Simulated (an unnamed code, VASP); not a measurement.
# Cs2ThCl6: PBEsol and r²SCAN

The system is a crystal of composition Cs2ThCl6. A run at the r²SCAN level (9 atoms, 4×4×4 k mesh) took 25 min in VASP, with 1 MPI rank on an AMD EPYC (Zen 5).

Starting cell: 9 atoms, space group P-3m1, edges of 7.838, 7.838 and 6.215 Å, angles of 90°, 90° and 120°, 36.74 Å³ per atom. Relaxation at fixed volume, computed with the unnamed code. Settings: plane waves to 420 eV with PAW; a 4×4×4 k mesh; no spin polarisation; PBEsol. Result: gap 4.81 eV.

Another cell: 9 atoms, space group P-3m1, edges of 7.653, 7.653 and 6.083 Å, angles of 90°, 90° and 120°, 34.28 Å³ per atom. Single point with forces and stress, computed with VASP 6.6.1. Settings: plane waves to 800 eV with PAW (Cl, Cs_sv, Th); a 4×4×4 k mesh; no spin polarisation. r²SCAN took 25 min with 1 MPI rank on an AMD EPYC (Zen 5). Result: gap 5.21 eV, pressure 0.0 GPa, largest force 0.008 eV/Å.

The time of r²SCAN includes a first step with PBE, which took 5.9 min.

Each step of the r²SCAN run was launched with `mpirun -np 1 vasp_std > vasp.out`.

Each time is the wall time of a single run on a host shared with other jobs, which makes it rough. Gaps are read on the k mesh, which can miss the band edges. Results belong to these settings; their convergence is not shown here.
